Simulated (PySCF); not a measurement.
# The cost of calculations on C10H10Fe

C10H10Fe has 21 atoms, and is taken here as neutral and with spin multiplicity 1. A run at the B3LYP-D3(BJ)/ma-def2-SVP level (265 basis functions) took 50 s in PySCF, on 1 thread of an Intel Xeon 6975P-C (Granite Rapids). Every run below took under ten minutes.

Neighbour distances: Fe–C 2.04 Å, C–C 1.43 Å, C–H 1.09 Å. Single points, run with PySCF 2.14.0 (with in-house routines). Settings: ma-def2-SVP (265 functions); density fitting.
- LDA: 4.7 min on 1 thread of an Intel Xeon 6975P-C (Granite Rapids); energy −1644.48746 hartree, HOMO–LUMO gap 2.85 eV
- OPBE: 5.0 min on 1 thread of an Intel Xeon 6975P-C (Granite Rapids); energy −1650.56048 hartree, HOMO–LUMO gap 2.87 eV
- r²SCAN-D3(BJ) (continuum solvent, tetrahydrofuran): 76 s on 1 thread of an AMD EPYC 7R43 (Zen 3); energy −1650.18841 hartree, HOMO–LUMO gap 3.29 eV
- B3LYP-D3(BJ): 50 s on 1 thread of an Intel Xeon 6975P-C (Granite Rapids); energy −1650.45199 hartree, HOMO–LUMO gap 5.33 eV
- B97-2: 72 s on 1 thread of an Intel Xeon 6975P-C (Granite Rapids); energy −1650.50096 hartree, HOMO–LUMO gap 5.45 eV
- HSE06: 2.4 min on 1 thread of an Intel Xeon 6975P-C (Granite Rapids); energy −1649.75471 hartree, HOMO–LUMO gap 5.19 eV

On like hardware and at like settings, HSE06 took about 0.51 times as long as LDA. A ratio under one can come from fewer iterations or a quieter host. No ratio to LDA is drawn for r²SCAN-D3(BJ) or B97-2, because of different hardware or settings or possibly different loads on the hosts.

Each time is the wall time of a single run on a host shared with other jobs, which makes it rough. The results hold for the settings shown, and need not be converged.
